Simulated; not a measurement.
The cost of calculations on Sc2CdTl

The system is a crystal of composition Sc2CdTl. A relaxation of cell and atoms at the r²SCAN level (4 atoms, 12×12×12 k mesh) needed 7.7 min, on 1 thread of an Arm Neoverse N1. Every run below took under ten minutes.

Starting cell: 4 atoms, space group Fm-3m, edges of 5.021 Å, angles of 60°, 22.37 Å³ per atom. Relaxations of cell and atoms, run with an electronic-structure code. Further output: populations. Settings: a 12×12×12 k mesh; spin-polarised.

Method  Basis        Relaxed volume (Å³/atom)  Gap (eV)  Net moment (μB)  Wall time  Hardware
PBE     PAW, 420 eV  22.77                     none      0.49             2.4 min    1 thread, Arm Neoverse V1
r²SCAN  PAW, 500 eV  22.28                     none      0.89             7.7 min    1 thread, Arm Neoverse N1

No ratio is drawn from the two times, since the runs differ in hardware and settings.

The r²SCAN run was launched with:
    dft run input.yaml --threads 1 --pin off --max-ram 2560MiB --backend cpu --events-out ev --progress --plain --runs-dir out

Each time is the wall time of a single run on a shared host, where other jobs can slow it. The program was a development build of December 2026, and later builds may differ in speed. With spin, its times can include a search for a lower state. Some runs may not have reached the lowest state. Results belong to these settings; their convergence is not shown here.
